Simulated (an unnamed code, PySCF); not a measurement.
What PBE and B2PLYP cost for SiNH2Cl

SiNH2Cl (SMILES N[Si]Cl) has 5 atoms, and is taken here as neutral and with spin multiplicity 3, which need not be its ground state.

Neighbour distances: Si–Cl 2.10 Å, Si–N 1.70 Å, N–H 1.01 Å. Single points, run with the unnamed code. Settings: STO-3G (25 functions); unrestricted. Each one ran with 1 thread of an Arm Neoverse V1.

Method    Energy (hartree)  Correlation energy (hartree)  Wall time  Notes
PBE       −796.01093        –                             2.9 s
SVWN5     −793.26919        –                             1.9 s
r²SCAN    −796.39615        –                             7.5 s
HF        −795.02655        –                             0.32 s
HSE06     −796.12650        –                             3.6 s
PBE0      −796.14285        –                             2.9 s
ωB97M-V   −796.51222        –                             42 s
B2PLYP    −796.05801        –                             3.3 s      11 frozen orbitals
MP2       −795.08824        −0.06169                      0.38 s     11 frozen orbitals
RPA@PBE   −795.16264        −0.15801                      4.8 s      11 frozen orbitals
CCSD(T)   −795.10917        −0.08262                      0.61 s     11 frozen orbitals
CCSDT     −795.10960        −0.08305                      1.6 s      11 frozen orbitals
CCSDT(Q)  −795.10962        −0.08306                      2.6 s      11 frozen orbitals
CCSDTQ    −795.10961        −0.08306                      1.8 min    11 frozen orbitals
full CI   −795.10960        –                             20 s       11 frozen orbitals

No ratio to PBE is drawn for the higher levels, because of different settings or searches for a lower state. CCSDTQ lies 0.44 millihartree below CCSD(T).

The geometry is the same as above. Single points, run with PySCF 2.14.0. Settings: def2-TZVP (117 functions); unrestricted. Hardware for each run: 1 thread of an Arm Neoverse V1.

Method  Energy (hartree)  Dipole (D)  Notes
B3LYP   −805.67527        2.35
B2PLYP  −805.34383        –           11 frozen orbitals

The B2PLYP/def2-TZVP run was launched with:
    OMP_NUM_THREADS=1 python run.py

Each time is the wall time of a single run on a shared host, where other jobs can slow it. The times of the unnamed code are those of a development build of December 2026. Unless noted, its times include a search for a lower state from other starts. The results hold for the settings shown, and need not be converged.
